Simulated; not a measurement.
How long does CCSD(T) take for AlBSiH3?

AlBSiH3 has 6 atoms, and is taken here with a charge of −1 and with spin multiplicity 1. A run at the CCSD(T)/def2-SVPD level (92 basis functions) finished in 7.2 s, on 1 thread of an Intel Xeon Platinum 8259CL (Cascade Lake). Every run below took under ten seconds.

Neighbour distances include: B–Si 1.82 Å, Al–B 2.03 Å, Si–H 1.74 Å, Al–H 1.62 to 1.63 Å. Single points, computed with an electronic-structure code. Each one ran with 1 thread of an Intel Xeon Platinum 8259CL (Cascade Lake).

Method   Basis                        Energy (hartree)  Correlation energy (hartree)  Wall time  Notes
MP2      def2-TZVPPD (184 functions)  −557.53871        −0.31923                      7.8 s      11 frozen orbitals
CCSD(T)  def2-SVPD (92 functions)     −557.34115        −0.33018                      7.2 s      11 frozen orbitals

No cost ratio is given, since the runs differ in settings.

The CCSD(T)/def2-SVPD run was launched with:
    dft run input.yaml --threads 1 --pin off --max-ram 2610MiB --events-out events.jsonl --progress --plain --runs-dir runs

Each time is the wall time of a single run on a shared host, where other jobs can slow it. The program was a development build of December 2026, and later builds may differ in speed. Unless noted, its times include a search for a lower state from other starts. Results belong to these settings; their convergence is not shown here.
